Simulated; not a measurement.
# LuAl3N4 at 2 levels of theory: results, times and hardware

The system is a crystal of composition LuAl3N4. A run at the r²SCAN level (16 atoms, 4×4×6 k mesh) needed 2.4 min, on 1 thread of an Intel Xeon at 2.5 GHz (Skylake/Cascade Lake).

Cell: 16 atoms, space group Pmn2_1, edges of 6.583, 5.674 and 5.144 Å, angles of 90°, 12.01 Å³ per atom. Single points, run with an electronic-structure code. Settings: a 4×4×6 k mesh; no spin polarisation. Each run used 1 thread of an Intel Xeon at 2.5 GHz (Skylake/Cascade Lake).
- PBE (plane waves to 420 eV with PAW; started from an earlier run; also analysis of states): 2.2 min; gap 3.21 eV
- r²SCAN (plane waves to 500 eV with PAW; also forces and stress): 2.4 min; gap 3.75 eV, pressure −4.0 GPa, largest force 0.074 eV/Å

No ratio is drawn from the two times, since the runs differ in settings.

The r²SCAN run was launched with `dft run input.yaml --threads 1 --pin off --max-ram 2560MiB --backend cpu --events-out ev --progress --plain --runs-dir out`.

Times are wall-clock times, each measured once on a shared host, where other jobs can slow it. The program was a development build of December 2026, and later builds may differ in speed. Gaps are read on the k mesh, which can miss the band edges. Results belong to these settings; their convergence is not shown here.
